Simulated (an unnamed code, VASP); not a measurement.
What r²SCAN cost for RhI3

The system is a crystal of composition RhI3. A relaxation of cell and atoms at the r²SCAN+rVV10 level (4 atoms, 8×8×8 k mesh) took 1.9 min in the unnamed code, on 2 threads of an Intel Xeon at 2.7 GHz.

Starting cell: 4 atoms, space group I4/mmm, edges of 7.842 Å, angles of 149.2°, 149.2° and 44.2°, 31.60 Å³ per atom. Relaxation of cell and atoms, computed with the unnamed code. Settings: plane waves to 500 eV with PAW; an 8×8×8 k mesh; no spin polarisation. r²SCAN+rVV10 took 1.9 min on 2 threads of an Intel Xeon at 2.7 GHz. Result: relaxed volume 32.24 Å³/atom, no gap.

The cell is the same as at the start above. Single point with forces and stress, computed with VASP 6.6.1. Settings: plane waves to 500 eV with PAW (I, Rh_pv); a 6×6×6 k mesh; no spin polarisation; PBEsol with 1 MPI rank on an Intel Xeon. Result: no gap, pressure 0.0 GPa.

The r²SCAN+rVV10 run was launched with:
    dft run input.yaml --threads 2 --pin off --max-ram 2211MiB --backend cpu --events-out ev --progress --plain --runs-dir out

Each time is the wall time of a single run on a host shared with other jobs, which makes it rough. The unnamed code was a development build of December 2026, and later builds may differ in speed. The results hold for the settings shown, and need not be converged.
